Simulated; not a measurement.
Timings for Zn2H2Cl2: PBE, CCSD(T) and more

Zn2H2Cl2 has 6 atoms, and is taken here as neutral and with spin multiplicity 1. A run at the CCSD(T)/def2-TZVP level (182 basis functions) finished in 57 s, on 4 threads of an Intel Xeon Platinum 8259CL (Cascade Lake), building on an earlier run. Every run below took under a minute.

Neighbour distances: Zn–Zn 2.42 Å, Zn–Cl 2.12 Å, Zn–H 1.65 Å. Single points, run with an electronic-structure code. Settings: def2-TZVP (182 functions); no search from other starts; started from an earlier run.

Method     Energy (hartree)  Correlation energy (hartree)  HOMO–LUMO gap (eV)  Wall time  Hardware                                                Notes
LDA        −4471.73845       –                             3.97                1.4 s      4 threads, Intel Xeon Platinum 8259CL (Cascade Lake)
PBE-D4     −4479.59954       –                             4.09                2.1 s      4 threads, Intel Xeon Platinum 8259CL (Cascade Lake)
r²SCAN-D4  −4480.42842       –                             4.62                4.1 s      4 threads, Intel Xeon Platinum 8259CL (Cascade Lake)
HF         −4475.89028       –                             11.67               2.9 s      4 threads, Intel Xeon Platinum 8259CL (Cascade Lake)
LC-ωPBE    −4479.80859       –                             10.67               3.2 s      4 threads, Intel Xeon Platinum 8259CL (Cascade Lake)
PBE0-D4    −4479.71478       –                             6.10                5.0 s      4 threads, Intel Xeon Platinum 8259CL (Cascade Lake)
ωB97M-V    −4480.26771       –                             9.81                11 s       4 threads, Intel Xeon Platinum 8259CL (Cascade Lake)
B2PLYP     −4479.63517       –                             –                   6.5 s      4 threads, Intel Xeon Platinum 8259CL (Cascade Lake)    28 frozen orbitals
MP2        −4477.11151       −1.22123                      –                   4.1 s      2 threads, Intel Xeon Platinum 8488C (Sapphire Rapids)  28 frozen orbitals
RPA@PBE    −4477.48758       −1.70385                      –                   4.5 s      4 threads, Intel Xeon Platinum 8259CL (Cascade Lake)    28 frozen orbitals
CCSD(T)    −4477.11642       −1.22614                      –                   57 s       4 threads, Intel Xeon Platinum 8259CL (Cascade Lake)    28 frozen orbitals

No ratio to PBE-D4 is drawn for the higher levels, because of different hardware or a start from an earlier run. MP2 gives 100 % of the correlation energy of CCSD(T).

The CCSD(T) run was launched with:
    dft run in.yaml --threads 4 --pin off --events-out ev --progress --plain --max-ram 3916MiB

Times are wall-clock times, each measured once on a host shared with other jobs, which makes it rough. The times of the program are those of a development build of December 2026. The results hold for the settings shown, and need not be converged.
